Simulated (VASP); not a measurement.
# How long does HSE06 take for Al?

The system is a crystal of composition Al. A run at the HSE06 level (2 atoms, 6×6×4 k mesh) finished in 2.5 min in VASP, with 1 MPI rank on an Intel Xeon.

Cell: 2 atoms, space group P4/nmm, edges of 2.860, 2.860 and 4.050 Å, angles of 90°, 16.56 Å³ per atom. Single point with forces, stress and fields on a grid, computed with VASP 6.6.1. Settings: plane waves to 400 eV with PAW (Al); a 6×6×4 k mesh; no spin polarisation. HSE06 took 2.5 min with 1 MPI rank on an Intel Xeon. Result: no gap, pressure −1.4 GPa, largest force 0.347 eV/Å.

The time of HSE06 includes a first step with PBE, which took 3.9 s.

Another cell: 18 atoms, space group P4/nmm, edges of 2.864, 2.864 and 38.025 Å, angles of 90°, 17.33 Å³ per atom. Single point with forces, stress and fields on a grid, run with VASP 6.6.1. Settings: plane waves to 500 eV with PAW (Al); a 12×12×1 k mesh; no spin polarisation. PBE took 5.5 min with 1 MPI rank on an AMD EPYC (Zen 5). Result: no gap, pressure −1.0 GPa, largest force 0.295 eV/Å.

Each step of the HSE06 run was launched with `mpirun -np 1 vasp_std > vasp.out`.

Each time is the wall time of a single run on a host shared with other jobs, which makes it rough. Results belong to these settings; their convergence is not shown here.
